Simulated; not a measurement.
# BSiNH at 14 levels of theory: results, times and hardware

BSiNH has 4 atoms, and is taken here with a charge of +1 and with spin multiplicity 1. A run at the CCSD(T)/def2-QZVPP level (214 basis functions) took 33 s, on 1 thread of an Arm Neoverse V2. Every run below took under a minute.

Neighbour distances: B–Si 1.99 Å, B–N 1.25 Å, N–H 0.99 Å. Single points, computed with an electronic-structure code.

| Method | Basis | Energy (hartree) | Correlation energy (hartree) | Wall time | Hardware | Notes |
| --- | --- | --- | --- | --- | --- | --- |
| PBE | cc-pVDZ (51 functions) | −369.08164 | – | 3.1 s | 1 thread, Intel Xeon at 2.5 GHz | unrestricted |
| revPBE | cc-pVDZ (51 functions) | −369.25674 | – | 4.5 s | 1 thread, Intel Xeon at 2.5 GHz | unrestricted |
| B97M-V | cc-pVDZ (51 functions) | −369.26063 | – | 11 s | 1 thread, Intel Xeon at 2.5 GHz | unrestricted |
| r²SCAN | cc-pVDZ (51 functions) | −369.24720 | – | 7.5 s | 1 thread, Intel Xeon at 2.5 GHz | unrestricted |
| HF | cc-pVDZ (51 functions) | −368.31165 | – | 16 s | 1 thread, Intel Xeon at 2.5 GHz | unrestricted |
| B3LYP | cc-pVDZ (51 functions) | −369.35429 | – | 5.0 s | 1 thread, Intel Xeon at 2.5 GHz | unrestricted |
| PBE0 | cc-pVDZ (51 functions) | −369.10410 | – | 4.7 s | 1 thread, Intel Xeon at 2.5 GHz | unrestricted |
| ωB97M-V | cc-pVDZ (51 functions) | −369.29114 | – | 11 s | 1 thread, Intel Xeon at 2.5 GHz | unrestricted |
| B2PLYP | cc-pVDZ (51 functions) | −369.13505 | – | 12 s | 1 thread, Intel Xeon at 2.5 GHz | 7 frozen orbitals; unrestricted |
| MP2 | cc-pVDZ (51 functions) | −368.61513 | −0.30425 | 1.9 s | 1 thread, Intel Xeon at 2.5 GHz | 7 frozen orbitals |
| RPA@PBE | cc-pVDZ (51 functions) | −368.79260 | −0.51280 | 6.5 s | 1 thread, Intel Xeon at 2.5 GHz | 7 frozen orbitals; unrestricted |
| MRCISD+Q(8,8) | cc-pVDZ (51 functions) | −368.65554 | – | 34 s | 1 thread, Intel Xeon at 2.5 GHz | frozen core |
| CCSD(T) | def2-TZVPP (118 functions) | −368.74403 | −0.40569 | 4.9 s | 1 thread, AMD EPYC 7R13 (Zen 3) | 7 frozen orbitals |
| CCSD(T) | def2-QZVPP (214 functions) | −368.77542 | −0.42603 | 33 s | 1 thread, Arm Neoverse V2 | 7 frozen orbitals |
| CCSDT(Q) | cc-pVDZ (51 functions) | −368.65873 | −0.34785 | 39 s | 1 thread, Intel Xeon at 2.5 GHz | 7 frozen orbitals |

With matching settings and hardware, CCSDT(Q)/cc-pVDZ took about 1.1 times as long as MRCISD+Q(8,8)/cc-pVDZ. No ratio to MRCISD+Q(8,8)/cc-pVDZ is drawn for CCSD(T)/def2-TZVPP or CCSD(T)/def2-QZVPP, since the runs differ in hardware and settings. ⟨S²⟩ of the unrestricted determinant reaches 0.27, against 0.00 for a pure spin state. A busy host probably lengthened the runs of revPBE/cc-pVDZ, HF/cc-pVDZ and RPA@PBE/cc-pVDZ.

The CCSD(T)/def2-QZVPP run was launched with `dft run in.yaml --threads 1 --pin off --events-out ev --progress --plain --max-ram 2393MiB`.

Each time is the wall time of a single run on a host shared with other jobs, which makes it rough. The program was a development build of December 2026, and later builds may differ in speed. Unless noted, its times include a search for a lower state from other starts. The results hold for the settings shown, and need not be converged.
